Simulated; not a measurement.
# Timings for In16P15H: PBE, HSE06 and more

The system is a supercell of composition In16P15H with a charge of +1 per cell. A run at the HSE06 level (32 atoms, 1×1×1 shifted k mesh) needed 2.5 min, on 8 threads of an Intel Xeon Platinum 8259CL (Cascade Lake), building on an earlier run. Every run below took under five minutes.

Cell: 32 atoms, edges of 10.233 Å, angles of 109.5°, 25.78 Å³ per atom. Single points with forces, computed with an electronic-structure code. Settings: a 1×1×1 shifted k mesh; spin-polarised; total moment held. Each run used 8 threads of an Intel Xeon Platinum 8259CL (Cascade Lake).

| Method | Basis | Gap (eV) | Largest force (eV/Å) | Net moment (μB) | Wall time | Notes |
| --- | --- | --- | --- | --- | --- | --- |
| LDA | PAW (an earlier set), 420 eV | 0.19 | 0.195 | 1.00 | 10 s |  |
| PBE | PAW (an earlier set), 550 eV | 0.32 | 0.006 | 1.00 | 16 s |  |
| r²SCAN | PAW (an earlier set), 500 eV | 0.59 | 0.147 | 1.00 | 27 s |  |
| HSE06 | PAW (an earlier set), 420 eV | – | 0.243 | – | 2.5 min | started from an earlier run; also populations, field gradients and analysis of states |

No ratio to PBE is drawn for r²SCAN or HSE06, since the runs differ in settings. At one k point in this cell, the results of HSE06 may be off.

The HSE06 run was launched with `dft run input.yaml --threads 8 --pin off --max-ram 18841MiB --backend cpu --events-out ev --progress --plain --runs-dir out`.

Times are wall-clock times, each measured once on a host shared with other jobs, which makes it rough. The program was a development build of December 2026, and later builds may differ in speed. With spin, its times can include a search for a lower state. Gaps lie between the cell's highest filled and lowest empty level on the k mesh. The 1×1×1 mesh is coarse, and a denser one would cost more. The results hold for the settings shown, and need not be converged.
